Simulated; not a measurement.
# How long does r²SCAN take for YCrO4?

The system is a crystal of composition YCrO4. A relaxation of cell and atoms at the r²SCAN level (12 atoms, 6×6×6 k mesh) finished in 5.2 min, on 4 threads of an AMD EPYC 7R43 (Zen 3).

Starting cell: 12 atoms, space group I4_1/amd, edges of 5.921 Å, angles of 106.2°, 106.2° and 116.3°, 13.17 Å³ per atom. Relaxations of cell and atoms, run with an electronic-structure code. Settings: a 6×6×6 k mesh; spin-polarised.
- LDA (plane waves to 420 eV with PAW): 29 s on 4 threads of an AMD EPYC 9R45 (Zen 5); relaxed volume 12.59 Å³/atom, no gap, net moment 1.93 μB
- PBE (plane waves to 420 eV with PAW): 32 s on 4 threads of an AMD EPYC 9R45 (Zen 5); relaxed volume 13.45 Å³/atom, no gap, net moment 2.00 μB
- r²SCAN (plane waves to 500 eV with PAW; also fields on a grid): 5.2 min on 4 threads of an AMD EPYC 7R43 (Zen 3); relaxed volume 13.16 Å³/atom, no gap, net moment 2.00 μB

No ratio to PBE is drawn for r²SCAN, since the runs differ in hardware and settings.

The r²SCAN run was launched with `dft run input.yaml --threads 4 --pin off --max-ram 11264MiB --backend cpu --events-out ev --progress --plain --runs-dir out`.

Each time is the wall time of a single run on a shared host, where other jobs can slow it. The times of the program are those of a development build of December 2026. With spin, its times can include a search for a lower state. Some runs may not have reached the lowest state. Results belong to these settings; their convergence is not shown here.
